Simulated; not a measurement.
# C2H8OSi: results and run times by method

C2H8OSi has 12 atoms, and is taken here as neutral and with spin multiplicity 1. A run at the r²SCAN-D4/def2-SVP level (100 basis functions) took 8.6 s, on 2 threads of an Intel Xeon at 2.5 GHz (Skylake/Cascade Lake).

Neighbour distances include: C–O 1.41 Å, C–C 1.52 Å, Si–H 1.48 to 1.49 Å, O–H 0.96 Å. No bond of normal length joins C2H6O and SiH2, which come within 2.27 Å. Single points, computed with an electronic-structure code. Each one ran with 2 threads of an Intel Xeon at 2.5 GHz (Skylake/Cascade Lake).

| Method | Basis | Energy (hartree) | Wall time | Notes |
| --- | --- | --- | --- | --- |
| r²SCAN-D4 | def2-SVP (100 functions) | −445.34267 | 8.6 s | no search from other starts |
| HF | STO-3G (32 functions) | −438.82558 | 1.2 s |  |

No cost ratio is given, since the runs differ in settings. A busy host probably lengthened the run of r²SCAN-D4/def2-SVP.

The r²SCAN-D4/def2-SVP run was launched with `dft run input.yaml --threads 2 --pin off --max-ram 4350MiB --events-out events.jsonl --progress --plain --runs-dir runs`.

Times are wall-clock times, each measured once on a host shared with other jobs, which makes it rough. The program was a development build of December 2026, and later builds may differ in speed. Unless noted, its times include a search for a lower state from other starts. Results belong to these settings; their convergence is not shown here.
